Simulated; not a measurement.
# The cost of calculations on Mg2Si3

Mg2Si3 has 5 atoms, and is taken here with a charge of +1 and with spin multiplicity 2. A run at the MP2/def2-TZVP level (175 basis functions) took 4.1 s, on 4 threads of an Arm Neoverse V2, building on an earlier run. Every run below took under a minute.

Neighbour distances: Si–Si 2.25 to 2.31 Å, Mg–Si 2.63 to 3.11 Å. Single points, run with an electronic-structure code. Settings: def2-TZVP (175 functions); unrestricted; no search from other starts; started from an earlier run. Each one ran with 4 threads of an Arm Neoverse V2.

| Method | Energy (hartree) | Correlation energy (hartree) | Wall time | Notes |
| --- | --- | --- | --- | --- |
| LDA | −1263.02777 | – | 1.7 s |  |
| PBE-D4 | −1267.69160 | – | 4.2 s | also forces |
| r²SCAN-D4 | −1268.21691 | – | 22 s |  |
| HF | −1265.72147 | – | 7.5 s |  |
| PBE0-D4 | −1267.78327 | – | 12 s |  |
| r²SCANh-D4 | −1268.20294 | – | 27 s |  |
| MP2 | −1266.36748 | −0.64598 | 4.1 s | 17 frozen orbitals |

No ratio to PBE-D4 is drawn for the higher levels, since the runs differ in settings. ⟨S²⟩ of the unrestricted determinant reaches 2.16, against 0.75 for a pure spin state.

The MP2 run was launched with `dft run in.yaml --threads 4 --pin off --events-out ev --progress --plain --max-ram 4787MiB`.

Times are wall-clock times, each measured once on a host shared with other jobs, which makes it rough. The times of the program are those of a development build of December 2026. The results hold for the settings shown, and need not be converged.
